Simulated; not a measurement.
How long does r²SCAN take for COSSn?

COSSn has 4 atoms, and is taken here as neutral and with spin multiplicity 1. A run at the r²SCAN-D4/def2-SVP level (72 basis functions) took 2.0 s, on 1 thread of an Arm Neoverse V1. Every run below took under ten seconds.

Neighbour distances include: Sn–S 2.39 Å, Sn–O 2.20 Å, Sn–C 2.64 Å, C–S 1.92 Å. Single points, computed with an electronic-structure code. Each run used 1 thread of an Arm Neoverse V1.

Method     Basis                    Energy (hartree)  Wall time  Notes
r²SCAN-D4  def2-SVP (72 functions)  −725.56272        2.0 s      no search from other starts; core potential
HF         STO-3G (46 functions)    −6467.64160       0.78 s

No cost ratio is given, since the runs differ in settings.

The r²SCAN-D4/def2-SVP run was launched with:
    dft run input.yaml --threads 1 --pin off --max-ram 2610MiB --events-out events.jsonl --progress --plain --runs-dir runs

Times are wall-clock times, each measured once on a host shared with other jobs, which makes it rough. The program was a development build of December 2026, and later builds may differ in speed. Unless noted, its times include a search for a lower state from other starts. The results hold for the settings shown, and need not be converged.
